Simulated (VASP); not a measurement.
# Timings for Rb2GaI6: PBE and r²SCAN

The system is a crystal of composition Rb2GaI6. A run at the r²SCAN level (9 atoms, 5×5×5 k mesh) needed 12 min in VASP, with 1 MPI rank on an Intel Xeon.

Cell: 9 atoms, space group Fm-3m, edges of 8.124 Å, angles of 60°, 42.13 Å³ per atom. Single point with forces and stress, computed with VASP 6.6.1. Settings: plane waves to 500 eV with PAW (Ga_d, I, Rb_sv); a 5×5×5 k mesh; no spin polarisation. PBE took 2.2 min with 1 MPI rank on an Intel Xeon 6975P-C (Granite Rapids). Result: no gap, pressure 0.0 GPa, largest force 0.102 eV/Å.

Another cell: 9 atoms, space group Fm-3m, edges of 8.136 Å, angles of 60°, 42.32 Å³ per atom. Single point with forces and stress, computed with VASP 6.6.1. Settings: plane waves to 550 eV with PAW (Ga_d, I, Rb_sv); a 5×5×5 k mesh; no spin polarisation. r²SCAN took 12 min with 1 MPI rank on an Intel Xeon. Result: no gap, pressure −0.6 GPa, largest force 0.216 eV/Å.

The time of r²SCAN includes a first step with PBE, which took 4.0 min.

Each step of the r²SCAN run was launched with `mpirun -np 1 vasp_std > vasp.out`.

Times are wall-clock times, each measured once on a shared host, where other jobs can slow it. The results hold for the settings shown, and need not be converged.
